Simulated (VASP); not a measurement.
How long does r²SCAN take for H6TeO6?

The system is a crystal of composition H6TeO6. A run at the r²SCAN level (13 atoms, 5×5×5 k mesh) needed 7.3 min in VASP, with 1 MPI rank on an AMD EPYC 9R14 (Zen 4). Every run below took under ten minutes.

Cell: 13 atoms, space group Fmm2, edges of 5.791, 5.372 and 5.915 Å, angles of 61.5°, 54.6° and 63.9°, 9.87 Å³ per atom. Single points with forces, stress and field gradients, computed with VASP 6.6.1. Settings: a 5×5×5 k mesh.

Method   Basis                   Gap (eV)  Pressure (GPa)  Largest force (eV/Å)  Wall time  Hardware                                           Notes
PBE+SOC  PAW (H, O, Te), 520 eV  –         0.2             0.210                 6.3 min    4 MPI ranks, Intel Xeon Platinum 8375C (Ice Lake)  noncollinear spin; also populations
r²SCAN   PAW (H, O, Te), 580 eV  2.59      −5.0            0.577                 7.3 min    1 MPI rank, AMD EPYC 9R14 (Zen 4)                  no spin polarisation

No ratio is drawn from the two times, since the runs differ in hardware and settings. The time of r²SCAN includes a first step with PBE, which took 1.9 min.

Each step of the r²SCAN run was launched with:
    mpirun -np 1 vasp_std > vasp.out

Each time is the wall time of a single run on a host shared with other jobs, which makes it rough. Gaps are read on the k mesh, which can miss the band edges. Results belong to these settings; their convergence is not shown here.
